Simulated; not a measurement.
What r²SCAN and CCSD(T) cost for C6H5ClO

C6H5ClO (SMILES O=C1C=CCC=C1Cl) has 13 atoms, and is taken here as neutral and with spin multiplicity 1. A run at the CCSD(T)/def2-SVP level (141 basis functions) took 25 s, on 4 threads of an Arm Neoverse V2. Every run below took under a minute.

Neighbour distances: C–Cl 1.72 Å, C–O 1.21 Å, C–C 1.34 to 1.49 Å, C–H 1.09 to 1.11 Å. Single points, run with an electronic-structure code. Each run used 4 threads of an Arm Neoverse V2.

Method   Basis                       Energy (hartree)  Correlation energy (hartree)  Wall time  Notes
MP2      def2-TZVPP (329 functions)  −765.93432        −1.35498                      9.6 s      12 frozen orbitals
CCSD(T)  def2-SVP (141 functions)    −765.25980        −1.18505                      25 s       12 frozen orbitals

No cost ratio is given, since the runs differ in settings.

Another geometry was used too. Neighbour distances: C–Cl 1.73 Å, C–O 1.21 Å, C–C 1.33 to 1.49 Å, C–H 1.08 to 1.10 Å. Single point, computed with an electronic-structure code. Settings: def2-SVP (141 functions); no search from other starts. r²SCAN-D4 took 1.5 s on 4 threads of an Arm Neoverse V2. Result: energy −766.47130 hartree.

The CCSD(T)/def2-SVP run was launched with:
    dft run input.yaml --threads 4 --pin off --max-ram 7830MiB --events-out events.jsonl --progress --plain --runs-dir runs

Each time is the wall time of a single run on a host shared with other jobs, which makes it rough. The times of the program are those of a development build of December 2026. Unless noted, its times include a search for a lower state from other starts. Results belong to these settings; their convergence is not shown here.
